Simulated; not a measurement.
# How long does r²SCAN take for CH4AlBSi?

CH4AlBSi (SMILES B=C=[SiH][AlH2]) has 8 atoms, and is taken here as neutral and with spin multiplicity 1. A run at the r²SCAN-D4/def2-SVP level (84 basis functions) needed 1.5 s, on 2 threads of an Arm Neoverse V1. Every run below took under ten seconds.

Neighbour distances include: Al–Si 2.42 Å, Si–C 1.76 Å, B–C 1.36 Å, Si–H 1.54 Å. Single points, computed with an electronic-structure code. Hardware for each run: 2 threads of an Arm Neoverse V1.
- r²SCAN-D4 (def2-SVP, 84 functions; no search from other starts): 1.5 s; energy −596.82592 hartree
- HF (STO-3G, 32 functions): 0.14 s; energy −588.51210 hartree

No ratio is drawn from the two times, since the runs differ in settings.

The r²SCAN-D4/def2-SVP run was launched with `dft run input.yaml --threads 2 --pin off --max-ram 4350MiB --events-out events.jsonl --progress --plain --runs-dir runs`.

Each time is the wall time of a single run on a host shared with other jobs, which makes it rough. The program was a development build of December 2026, and later builds may differ in speed. Unless noted, its times include a search for a lower state from other starts. The results hold for the settings shown, and need not be converged.
